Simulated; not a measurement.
Timings for C3H8OSi: PBE, CCSD(T) and more

C3H8OSi has 13 atoms, and is taken here as neutral and with spin multiplicity 1. A run at the CCSD(T)/def2-TZVPP level (278 basis functions) needed 3.6 min, on 4 threads of an Arm Neoverse V1.

Neighbour distances include: Si–O 1.65 Å, Si–C 1.87 to 2.34 Å, C–C 1.56 Å, Si–H 1.49 Å. Single points, run with an electronic-structure code. Each one ran with 4 threads of an Arm Neoverse V1.

Method     Basis                       Energy (hartree)  Correlation energy (hartree)  HOMO–LUMO gap (eV)  Dipole (D)  Wall time  Notes
PBE-D4     def2-TZVPP (278 functions)  −483.58457        –                             6.20                0.76        2.9 s      also forces
r²SCAN-D4  def2-TZVPP (278 functions)  −483.83995        –                             7.06                0.80        5.5 s      also forces
PBE0-D4    def2-TZVPP (278 functions)  −483.63534        –                             8.40                –           3.3 s
ωB97M-V    def2-TZVPP (278 functions)  −483.86626        –                             12.15               0.87        13 s       also forces
ωB97X-V    def2-TZVPP (278 functions)  −483.87299        –                             12.72               –           9.0 s
B2PLYP     def2-TZVPP (278 functions)  −483.69127        –                             –                   –           6.5 s      9 frozen orbitals
MP2        def2-QZVPP (538 functions)  −483.13866        −0.93904                      –                   –           38 s       9 frozen orbitals
CCSD(T)    def2-TZVPP (278 functions)  −483.13853        −0.95720                      –                   –           3.6 min    9 frozen orbitals

On like hardware and at like settings, r²SCAN-D4/def2-TZVPP took about 1.9 times as long as PBE-D4/def2-TZVPP, and ωB97M-V/def2-TZVPP about 4.5 times. No ratio to PBE-D4/def2-TZVPP is drawn for the other higher levels, since the runs differ in settings.

The CCSD(T)/def2-TZVPP run was launched with:
    dft run in.yaml --threads 4 --pin off --events-out ev --progress --plain --max-ram 10444MiB

Each time is the wall time of a single run on a shared host, where other jobs can slow it. The program was a development build of December 2026, and later builds may differ in speed. Unless noted, its times include a search for a lower state from other starts. The results hold for the settings shown, and need not be converged.
